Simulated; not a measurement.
C2H4F2: results and run times by method

C2H4F2 (SMILES CC(F)F) has 8 atoms, and is taken here as neutral and with spin multiplicity 3, which need not be its ground state. A run at the PBE0/def2-TZVPD level (190 basis functions) needed 46 s, on 1 thread of an AMD EPYC (Zen 3).

Neighbour distances: C–F 1.36 Å, C–C 1.49 Å, C–H 1.09 to 1.10 Å. Single point, computed with an electronic-structure code. Settings: def2-TZVPD (190 functions); unrestricted. PBE0 took 46 s on 1 thread of an AMD EPYC (Zen 3). Result: energy −277.82028 hartree.

Another geometry was used too. Neighbour distances: C–F 1.36 Å, C–C 1.51 Å, C–H 1.09 to 1.10 Å. Single point, run with an electronic-structure code. Settings: def2-SVP (76 functions); unrestricted; no search from other starts. r²SCAN-D4 took 1.5 s on 2 threads of an Intel Xeon 6975P-C (Granite Rapids). Result: energy −277.61533 hartree.

The PBE0/def2-TZVPD run was launched with:
    dft run input.yaml --threads 1 --pin off --max-ram 2610MiB --events-out events.jsonl --progress --plain --runs-dir runs

Each time is the wall time of a single run on a host shared with other jobs, which makes it rough. The program was a development build of December 2026, and later builds may differ in speed. Unless noted, its times include a search for a lower state from other starts. Results belong to these settings; their convergence is not shown here.
